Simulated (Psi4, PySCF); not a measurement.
# What CAM-B3LYP cost for BH2SeCl

BH2SeCl has 5 atoms, and is taken here with a charge of +1 and with spin multiplicity 2. A run at the CAM-B3LYP/def2-SVP level (74 basis functions) finished in 15 s in Psi4, on 1 thread of an AMD EPYC 7R43 (Zen 3).

Neighbour distances: B–Se 1.92 Å, B–Cl 1.75 Å, Se–H 1.47 Å, B–H 1.20 Å. Single point, run with Psi4 1.11. Settings: def2-SVP (74 functions); unrestricted; density fitting. CAM-B3LYP took 15 s on 1 thread of an AMD EPYC 7R43 (Zen 3). Result: energy −2887.11589 hartree.

Another geometry was used too. Neighbour distances: B–Se 1.92 Å, B–Cl 1.74 Å, Se–H 1.47 Å, B–H 1.19 Å. Single point, run with PySCF 2.14.0. Settings: def2-SVP (74 functions); unrestricted; BP86. Result: energy −2887.35094 hartree.

The CAM-B3LYP run was launched with `python bclh2se.py`.

Times are wall-clock times, each measured once on a shared host, where other jobs can slow it. The results hold for the settings shown, and need not be converged.
